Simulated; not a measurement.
Timings for GeSi2HF: HF and r²SCAN

GeSi2HF (SMILES F[SiH]=[Si]=[Ge]) has 5 atoms, and is taken here as neutral and with spin multiplicity 1. A run at the r²SCAN-D4/def2-SVP level (87 basis functions) needed 1.3 s, on 2 threads of an Intel Xeon Platinum 8375C (Ice Lake).

Neighbour distances: Ge–Si 2.18 Å, Si–Si 2.19 Å, Si–F 1.64 Å, Si–H 1.47 Å. Single points, run with an electronic-structure code. Hardware for each run: 2 threads of an Intel Xeon Platinum 8375C (Ice Lake).

Method     Basis                    Energy (hartree)  HOMO–LUMO gap (eV)  Wall time  Notes
r²SCAN-D4  def2-SVP (87 functions)  −2755.76193       1.20                1.3 s      no search from other starts
HF         STO-3G (42 functions)    −2721.34527       –                   0.40 s

No cost ratio is given, since the runs differ in settings.

The r²SCAN-D4/def2-SVP run was launched with:
    dft run input.yaml --threads 2 --pin off --max-ram 4350MiB --events-out events.jsonl --progress --plain --runs-dir runs

Each time is the wall time of a single run on a host shared with other jobs, which makes it rough. The times of the program are those of a development build of December 2026. Unless noted, its times include a search for a lower state from other starts. The results hold for the settings shown, and need not be converged.
